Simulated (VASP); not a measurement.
# Timings for Zr2SeS2: PBE and r²SCAN

The system is a crystal of composition Zr2SeS2. A run at the r²SCAN level (5 atoms, 12×12×6 k mesh) needed 13 min in VASP, with 1 MPI rank on an Intel Xeon.

Cell: 5 atoms, space group P-3m1, edges of 4.358, 4.358 and 6.441 Å, angles of 90°, 90° and 120°, 21.19 Å³ per atom. Single points with forces and stress, run with VASP 6.6.1. Settings: a 12×12×6 k mesh; no spin polarisation.

| Method | Basis | Gap (eV) | Pressure (GPa) | Largest force (eV/Å) | Wall time | Hardware |
| --- | --- | --- | --- | --- | --- | --- |
| PBE | PAW (S, Se, Zr_sv), 520 eV | none | 0.0 | 0.005 | 88 s | 1 MPI rank, Intel Xeon 6975P-C (Granite Rapids) |
| r²SCAN | PAW (S, Se, Zr_sv), 550 eV | none | −0.4 | 0.140 | 13 min | 1 MPI rank, Intel Xeon |

No ratio is drawn from the two times, since the runs differ in hardware and settings. The time of r²SCAN includes a first step with PBE, which took 3.1 min.

Each step of the r²SCAN run was launched with `mpirun -np 1 vasp_std > vasp.out`.

Times are wall-clock times, each measured once on a shared host, where other jobs can slow it. Results belong to these settings; their convergence is not shown here.
